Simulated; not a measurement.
SiH3S: results and run times by method

SiH3S has 5 atoms, and is taken here as neutral and with spin multiplicity 2. A run at the r²SCAN-D4/def2-SVP level (51 basis functions) needed 0.90 s, on 1 thread of an Intel Xeon 6975P-C (Granite Rapids).

Neighbour distances: Si–S 2.00 Å, Si–H 1.46 Å. No bond of normal length joins SiHS, H and H, which come within 0.78 Å. Single points, computed with an electronic-structure code. Settings: unrestricted. Each one ran with 1 thread of an Intel Xeon 6975P-C (Granite Rapids).

Method     Basis                    Energy (hartree)  Wall time  Notes
r²SCAN-D4  def2-SVP (51 functions)  −689.14583        0.90 s     no search from other starts
HF         STO-3G (21 functions)    −680.39159        0.30 s

No cost ratio is given, since the runs differ in settings. ⟨S²⟩ of the unrestricted determinant reaches 1.37, against 0.75 for a pure spin state.

The r²SCAN-D4/def2-SVP run was launched with:
    dft run input.yaml --threads 1 --pin off --max-ram 2610MiB --events-out events.jsonl --progress --plain --runs-dir runs

Times are wall-clock times, each measured once on a host shared with other jobs, which makes it rough. The times of the program are those of a development build of December 2026. Unless noted, its times include a search for a lower state from other starts. Results belong to these settings; their convergence is not shown here.
